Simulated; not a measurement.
# ZnIn31O48 at 3 levels of theory: results, times and hardware

The system is a supercell of composition ZnIn31O48. A relaxation of the atoms at the HSE06 level (80 atoms, 1×1×1 shifted k mesh) needed 2.6 min, on one NVIDIA GB200 GPU and 8 threads of an Arm Neoverse V2. Every run below took under five minutes.

Cell: 80 atoms, edges of 10.289 Å, angles of 90°, 13.61 Å³ per atom. Single points with forces, run with an electronic-structure code. Settings: a 1×1×1 k mesh; spin-polarised; total moment held. Hardware for each run: one NVIDIA H100 GPU and 4 threads of an AMD EPYC 7R13 (Zen 3).

| Method | Basis | Gap (eV) | Largest force (eV/Å) | Net moment (μB) | Wall time | Notes |
| --- | --- | --- | --- | --- | --- | --- |
| PBE | PAW (an earlier set), 420 eV | 0.17 | 0.024 | 1.00 | 3.3 s | started from an earlier run |
| r²SCAN | PAW (an earlier set), 500 eV | 0.25 | 0.124 | 1.00 | 4.5 s |  |

No ratio is drawn from the two times, since the runs differ in settings.

Another structure of this composition, at the start: 80 atoms, edges of 10.161 Å, angles of 90°, 13.12 Å³ per atom. Relaxation of the atoms, run with an electronic-structure code. Further output: populations and analysis of states. Settings: plane waves to 420 eV with PAW; a 1×1×1 shifted k mesh; spin-polarised; symmetry off. HSE06 took 2.6 min on one NVIDIA GB200 GPU and 8 threads of an Arm Neoverse V2. Result: gap 1.50 eV, net moment 1.00 μB.

The HSE06 run was launched with `dft run in.yaml --threads 8 --pin off --max-ram 118750MiB --runs-dir r --events-out ev --progress --plain --backend cuda --devices 0, --max-vram 170GiB`.

Times are wall-clock times, each measured once on a shared host, where other jobs can slow it. Other jobs may have used the GPU too. The times of the program are those of a development build of December 2026. With spin, its times can include a search for a lower state. Gaps lie between the cell's highest filled and lowest empty level on the k mesh. The results hold for the settings shown, and need not be converged.
